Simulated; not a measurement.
# How long does B2GP-PLYP take for C2H6BFO?

C2H6BFO has 11 atoms, and is taken here with a charge of −1 and with spin multiplicity 2. A run at the B2GP-PLYP/ANO-RCC-VTZP level (234 basis functions) took 47 s, on 4 threads of an Arm Neoverse V1. Every run below took under a minute.

Neighbour distances include: C–F 1.39 Å, C–O 1.47 Å, B–O 1.75 Å, C–C 1.51 Å. Single point, computed with an electronic-structure code. Settings: 6-31G* (82 functions); unrestricted. B97 took 5.5 s on 4 threads of an Arm Neoverse V1. Result: energy −279.49302 hartree.

Another geometry was used too. Neighbour distances include: C–F 1.28 Å, C–O 1.33 Å, B–O 1.81 Å, C–C 1.70 Å. No bond of normal length joins C2H5BFO and H, which come within 1.23 Å. The geometry need not be a minimum. Single point with forces, run with an electronic-structure code. Settings: ANO-RCC-VTZP (234 functions); unrestricted. B2GP-PLYP (5 frozen orbitals) took 47 s on 4 threads of an Arm Neoverse V1. Result: energy −279.61501 hartree.

The B2GP-PLYP/ANO-RCC-VTZP run was launched with `dft run in.yaml --threads 4 --pin off --events-out ev --progress --plain --max-ram 10444MiB`.

Times are wall-clock times, each measured once on a shared host, where other jobs can slow it. The program was a development build of December 2026, and later builds may differ in speed. Unless noted, its times include a search for a lower state from other starts. Results belong to these settings; their convergence is not shown here.
